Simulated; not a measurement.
# C4H7FN2Si: results and run times by method

C4H7FN2Si (SMILES Cc1nc(F)cn1[SiH3]) has 15 atoms, and is taken here as neutral and with spin multiplicity 1. A run at the r²SCAN-D4/def2-SVP level (151 basis functions) needed 1.8 s, on 4 threads of an Arm Neoverse V2.

Neighbour distances include: Si–N 1.76 Å, C–F 1.33 Å, C–N 1.30 to 1.38 Å, C–C 1.36 to 1.48 Å. Single points, run with an electronic-structure code. Hardware for each run: 4 threads of an Arm Neoverse V2.
- r²SCAN-D4 (def2-SVP, 151 functions; no search from other starts): 1.8 s; energy −654.90310 hartree
- HF (STO-3G, 51 functions): 0.18 s; energy −644.84161 hartree

No cost ratio is given, since the runs differ in settings.

The r²SCAN-D4/def2-SVP run was launched with `dft run input.yaml --threads 4 --pin off --max-ram 7830MiB --events-out events.jsonl --progress --plain --runs-dir runs`.

Times are wall-clock times, each measured once on a shared host, where other jobs can slow it. The times of the program are those of a development build of December 2026. Unless noted, its times include a search for a lower state from other starts. Results belong to these settings; their convergence is not shown here.
